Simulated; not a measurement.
# What LDA and RPA@PBE cost for Mg5O4

Mg5O4 has 9 atoms, and is taken here with a charge of +1 and with spin multiplicity 2. A run at the RPA@PBE/def2-TZVP level (284 basis functions) finished in 36 s, on 4 threads of an Arm Neoverse V1, building on an earlier run. Every run below took under a minute.

Neighbour distances: Mg–Mg 2.63 to 3.18 Å, Mg–O 1.88 to 2.17 Å. Single points, run with an electronic-structure code. Settings: unrestricted; no search from other starts. Each one ran with 4 threads of an Arm Neoverse V1.

| Method | Basis | Energy (hartree) | Correlation energy (hartree) | Wall time | Notes |
| --- | --- | --- | --- | --- | --- |
| LDA | def2-TZVP (284 functions) | −1294.75613 | – | 6.0 s | started from an earlier run |
| BLYP-D4 | def2-TZVP (284 functions) | −1301.59329 | – | 14 s | started from an earlier run |
| r²SCAN-D4 | def2-TZVP (284 functions) | −1301.31889 | – | 29 s | started from an earlier run |
| HF | STO-3G (65 functions) | −1281.15605 | – | 0.80 s |  |
| PBE0-D4 | def2-TZVP (284 functions) | −1300.72286 | – | 32 s | started from an earlier run |
| B2PLYP | def2-TZVP (284 functions) | −1301.06764 | – | 35 s | 9 frozen orbitals; started from an earlier run |
| MP2 | def2-TZVP (284 functions) | −1299.71333 | −1.94789 | 27 s | 9 frozen orbitals; started from an earlier run |
| RPA@PBE | def2-TZVP (284 functions) | −1300.54425 | −2.89435 | 36 s | 9 frozen orbitals; started from an earlier run |

No ratio to LDA/def2-TZVP is drawn for the higher levels, because of a start from an earlier run.

The RPA@PBE/def2-TZVP run was launched with `dft run in.yaml --threads 4 --pin off --events-out ev --progress --plain --max-ram 4787MiB`.

Times are wall-clock times, each measured once on a host shared with other jobs, which makes it rough. The program was a development build of December 2026, and later builds may differ in speed. The results hold for the settings shown, and need not be converged.
